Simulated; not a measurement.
# The cost of calculations on SrGa2Te4

The system is a crystal of composition SrGa2Te4. A relaxation of cell and atoms at the r²SCAN+rVV10 level (7 atoms, 4×6×4 k mesh) finished in 3.0 min, on 4 threads of an Arm Neoverse V1. Every run below took under five minutes.

Starting cell: 7 atoms, space group P2/m, edges of 6.751, 4.170 and 8.163 Å, angles of 90°, 107.1° and 90°, 31.38 Å³ per atom. Relaxation of cell and atoms, run with an electronic-structure code. Settings: plane waves to 500 eV with PAW; a 4×6×4 k mesh; no spin polarisation. r²SCAN+rVV10 took 3.0 min on 4 threads of an Arm Neoverse V1. Result: relaxed volume 31.93 Å³/atom, no gap.

Starting cell: 7 atoms, space group P2/m, edges of 7.447, 4.354 and 7.614 Å, angles of 90°, 108° and 90°, 33.54 Å³ per atom. Relaxation of cell and atoms, run with an electronic-structure code. Settings: plane waves to 420 eV with PAW; a 4×6×4 k mesh; no spin polarisation. PBEsol took 76 s on 4 threads of an Arm Neoverse V1. Result: relaxed volume 31.38 Å³/atom, no gap.

The r²SCAN+rVV10 run was launched with `dft run input.yaml --threads 4 --pin off --max-ram 4608MiB --backend cpu --events-out ev --progress --plain --runs-dir out`.

Times are wall-clock times, each measured once on a shared host, where other jobs can slow it. The program was a development build of December 2026, and later builds may differ in speed. The results hold for the settings shown, and need not be converged.
